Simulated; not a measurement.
# The cost of calculations on CH2FGaSe

CH2FGaSe (SMILES F[CH2][Ga+][Se-]) has 6 atoms, and is taken here as neutral and with spin multiplicity 3, which need not be its ground state. A run at the r²SCAN-D4/def2-SVP level (102 basis functions) took 10 s, on 2 threads of an Arm Neoverse V1. Every run below took under a minute.

Neighbour distances: Ga–Se 2.56 Å, Ga–C 2.21 Å, C–F 1.43 Å, C–H 1.09 Å. Single points, run with an electronic-structure code. Settings: unrestricted. Hardware for each run: 2 threads of an Arm Neoverse V1.

| Method | Basis | Energy (hartree) | Wall time | Notes |
| --- | --- | --- | --- | --- |
| r²SCAN-D4 | def2-SVP (102 functions) | −4464.77441 | 10 s | no search from other starts |
| HF | STO-3G (48 functions) | −4411.11399 | 15 s |  |

No ratio is drawn from the two times, since the runs differ in settings. ⟨S²⟩ of the unrestricted determinant reaches 2.21, against 2.00 for a pure spin state.

The r²SCAN-D4/def2-SVP run was launched with `dft run input.yaml --threads 2 --pin off --max-ram 4350MiB --events-out events.jsonl --progress --plain --runs-dir runs`.

Times are wall-clock times, each measured once on a host shared with other jobs, which makes it rough. The program was a development build of December 2026, and later builds may differ in speed. Unless noted, its times include a search for a lower state from other starts. The results hold for the settings shown, and need not be converged.
